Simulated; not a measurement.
Rh2GaGe2: results and run times by method

The system is a crystal of composition Rh2GaGe2. A relaxation of cell and atoms at the r²SCAN level (5 atoms, 8×8×8 k mesh) needed 2.3 min, on 1 thread of an Arm Neoverse V2. Every run below took under five minutes.

Starting cell: 5 atoms, space group I4/mmm, edges of 5.529 Å, angles of 139.4°, 139.4° and 58.8°, 14.20 Å³ per atom. Relaxation of cell and atoms, computed with an electronic-structure code. Settings: plane waves to 500 eV with PAW; an 8×8×8 k mesh; no spin polarisation. r²SCAN took 2.3 min on 1 thread of an Arm Neoverse V2. Result: relaxed volume 17.25 Å³/atom, no gap.

Starting cell: 5 atoms, space group I4/mmm, edges of 5.503 Å, angles of 139.5°, 139.5° and 58.6°, 13.94 Å³ per atom. Relaxation of cell and atoms, computed with an electronic-structure code. Settings: plane waves to 420 eV with PAW; an 8×8×8 k mesh; no spin polarisation. PBEsol took 92 s on 1 thread of an Intel Xeon Platinum 8259CL (Cascade Lake). Result: relaxed volume 16.98 Å³/atom, no gap.

The r²SCAN run was launched with:
    dft run input.yaml --threads 1 --pin off --max-ram 2560MiB --backend cpu --events-out ev --progress --plain --runs-dir out

Each time is the wall time of a single run on a host shared with other jobs, which makes it rough. The times of the program are those of a development build of December 2026. The results hold for the settings shown, and need not be converged.
